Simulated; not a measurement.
# The cost of calculations on ZnAsH5SO

ZnAsH5SO has 9 atoms, and is taken here as neutral and with spin multiplicity 1. A run at the CCSD(T)/def2-TZVPP level (255 basis functions) needed 3.4 min, on 8 threads of an Intel Xeon at 2.5 GHz.

Neighbour distances include: Zn–S 2.16 Å, Zn–O 1.79 Å, As–H 1.52 to 1.53 Å, S–H 1.34 Å. No bond of normal length joins ZnH2SO and AsH3, which come within 2.56 Å. The geometry need not be a minimum. Single points, computed with an electronic-structure code. Hardware for each run: 8 threads of an Intel Xeon at 2.5 GHz.

| Method | Basis | Energy (hartree) | Correlation energy (hartree) | HOMO–LUMO gap (eV) | Wall time | Notes |
| --- | --- | --- | --- | --- | --- | --- |
| LDA | def2-TZVPP (255 functions) | −4483.65673 | – | – | 3.1 s |  |
| PBE-D4 | def2-TZVPP (255 functions) | −4490.92798 | – | – | 3.3 s |  |
| B97M-V | def2-TZVPP (255 functions) | −4490.88960 | – | – | 8.5 s |  |
| r²SCAN-D4 | def2-TZVPP (255 functions) | −4491.69769 | – | – | 6.0 s |  |
| HF | STO-3G (55 functions) | −4436.42935 | – | – | 1.5 s |  |
| B3LYP-D4 | def2-TZVPP (255 functions) | −4491.91016 | – | – | 5.5 s |  |
| PBE0-D4 | def2-TZVPP (255 functions) | −4491.04289 | – | 6.43 | 6.5 s |  |
| ωB97M-V | def2-TZVPP (255 functions) | −4491.50087 | – | – | 12 s |  |
| B2PLYP | def2-TZVPP (255 functions) | −4490.94940 | – | – | 10 s | 24 frozen orbitals |
| MP2 | def2-QZVPP (466 functions) | −4489.07513 | −1.58110 | – | 35 s | 24 frozen orbitals |
| RPA@PBE | def2-TZVPP (255 functions) | −4489.09012 | −1.79265 | – | 8.0 s | 24 frozen orbitals |
| CCSD(T) | def2-TZVPP (255 functions) | −4488.64401 | −1.25384 | – | 3.4 min | 24 frozen orbitals |

At the same numerical settings on the same kind of machine, B2PLYP/def2-TZVPP took about 3.0 times as long as PBE-D4/def2-TZVPP, RPA@PBE/def2-TZVPP about 2.4 times and CCSD(T)/def2-TZVPP about 62 times. No ratio to PBE-D4/def2-TZVPP is drawn for MP2/def2-QZVPP, since the runs differ in settings.

The CCSD(T)/def2-TZVPP run was launched with `dft run in.yaml --threads 8 --pin off --events-out ev --progress --plain --max-ram 19148MiB`.

Each time is the wall time of a single run on a host shared with other jobs, which makes it rough. The times of the program are those of a development build of December 2026. Unless noted, its times include a search for a lower state from other starts. The results hold for the settings shown, and need not be converged.
